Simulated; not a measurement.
# C4H6N2Se at 2 levels of theory: results, times and hardware

C4H6N2Se (SMILES CCc1cn[se]n1) has 13 atoms, and is taken here as neutral and with spin multiplicity 1. A run at the r²SCAN-D4/def2-SVP level (146 basis functions) took 2.1 s, on 4 threads of an Arm Neoverse V1. Every run below took under ten seconds.

Neighbour distances: N–Se 1.77 Å, C–N 1.30 to 1.31 Å, C–C 1.42 to 1.53 Å, C–H 1.08 to 1.09 Å. Single points, computed with an electronic-structure code. Each one ran with 4 threads of an Arm Neoverse V1.

| Method | Basis | Energy (hartree) | Wall time | Notes |
| --- | --- | --- | --- | --- |
| r²SCAN-D4 | def2-SVP (146 functions) | −2666.42360 | 2.1 s | no search from other starts |
| HF | STO-3G (54 functions) | −2634.12284 | 0.28 s |  |

No ratio is drawn from the two times, since the runs differ in settings.

The r²SCAN-D4/def2-SVP run was launched with `dft run input.yaml --threads 4 --pin off --max-ram 7830MiB --events-out events.jsonl --progress --plain --runs-dir runs`.

Each time is the wall time of a single run on a host shared with other jobs, which makes it rough. The program was a development build of December 2026, and later builds may differ in speed. Unless noted, its times include a search for a lower state from other starts. The results hold for the settings shown, and need not be converged.
